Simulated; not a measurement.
# C2Ta2: results and run times by method

C2Ta2 has 4 atoms, and is taken here as neutral and with spin multiplicity 1. A run at the CCSD(T)/def2-TZVPP level (174 basis functions) needed 33 s, on 4 threads of an Arm Neoverse V2, building on an earlier run. Every run below took under a minute.

Neighbour distances: Ta–Ta 2.53 Å, Ta–C 1.93 Å. Single points, run with an electronic-structure code. Settings: no search from other starts; core potential; started from an earlier run. Each run used 4 threads of an Arm Neoverse V2.

| Method | Basis | Energy (hartree) | Correlation energy (hartree) | HOMO–LUMO gap (eV) | Dipole (D) | Wall time | Notes |
| --- | --- | --- | --- | --- | --- | --- | --- |
| LDA | def2-TZVP (142 functions) | −189.18882 | – | 1.21 | – | 0.70 s |  |
| PBE-D4 | def2-TZVP (142 functions) | −190.06970 | – | 1.21 | 1.95 | 1.4 s | also forces |
| r²SCAN-D4 | def2-TZVP (142 functions) | −190.08123 | – | 1.38 | – | 3.0 s |  |
| HF | def2-TZVP (142 functions) | −188.22896 | – | 5.37 | – | 1.7 s |  |
| B3LYP-D4 | def2-TZVP (142 functions) | −190.10449 | – | 2.07 | – | 1.7 s |  |
| PBE0-D4 | def2-TZVP (142 functions) | −189.94517 | – | 2.37 | – | 1.5 s |  |
| ωB97M-V | def2-TZVP (142 functions) | −189.82841 | – | 5.38 | – | 9.0 s |  |
| B2PLYP | def2-TZVP (142 functions) | −189.79801 | – | – | – | 2.9 s | 2 frozen orbitals |
| MP2 | def2-TZVP (142 functions) | −189.41958 | −1.19062 | – | – | 2.2 s | 2 frozen orbitals |
| RPA@PBE | def2-TZVP (142 functions) | −189.65797 | −1.48927 | – | – | 4.0 s | 2 frozen orbitals |
| CCSD(T) | def2-TZVPP (174 functions) | −189.45723 | −1.22319 | – | – | 33 s | 2 frozen orbitals |

No ratio to PBE-D4/def2-TZVP is drawn for the higher levels, since the runs differ in settings.

The CCSD(T)/def2-TZVPP run was launched with `dft run in.yaml --threads 4 --pin off --events-out ev --progress --plain --max-ram 3916MiB`.

Times are wall-clock times, each measured once on a shared host, where other jobs can slow it. The times of the program are those of a development build of December 2026. Results belong to these settings; their convergence is not shown here.
